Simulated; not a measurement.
# What PBE and CCSD(T) cost for SiNH3S

SiNH3S has 6 atoms, and is taken here with a charge of +1 and with spin multiplicity 2. A run at the CCSD(T)/def2-TZVPP level (157 basis functions) needed 31 s, on 4 threads of an Arm Neoverse V2. Every run below took under a minute.

Neighbour distances: Si–S 2.16 Å, Si–N 1.71 Å, S–H 1.34 Å, N–H 1.01 Å. Single points, computed with an electronic-structure code. Settings: unrestricted. Each run used 4 threads of an Arm Neoverse V2.

| Method | Basis | Energy (hartree) | Correlation energy (hartree) | Wall time | Notes |
| --- | --- | --- | --- | --- | --- |
| PBE-D4 | def2-TZVPP (157 functions) | −743.62655 | – | 2.3 s |  |
| r²SCAN-D4 | def2-TZVPP (157 functions) | −743.92229 | – | 4.6 s |  |
| B3LYP-D4 | def2-TZVPP (157 functions) | −744.04897 | – | 3.3 s |  |
| PBE0-D4 | def2-TZVPP (157 functions) | −743.68180 | – | 2.3 s |  |
| ωB97M-V | def2-TZVPP (157 functions) | −743.93783 | – | 10 s |  |
| B2PLYP | def2-TZVPP (157 functions) | −743.71350 | – | 4.4 s | 11 frozen orbitals |
| MP2 | def2-QZVPP (287 functions) | −742.97585 | −0.50116 | 23 s | 11 frozen orbitals |
| CCSD(T) | def2-TZVPP (157 functions) | −742.97353 | −0.52124 | 31 s | 11 frozen orbitals |

No ratio to PBE-D4/def2-TZVPP is drawn for the higher levels, because of different settings or searches for a lower state.

The CCSD(T)/def2-TZVPP run was launched with `dft run in.yaml --threads 4 --pin off --events-out ev --progress --plain --max-ram 10444MiB`.

Each time is the wall time of a single run on a shared host, where other jobs can slow it. The times of the program are those of a development build of December 2026. Unless noted, its times include a search for a lower state from other starts. Results belong to these settings; their convergence is not shown here.
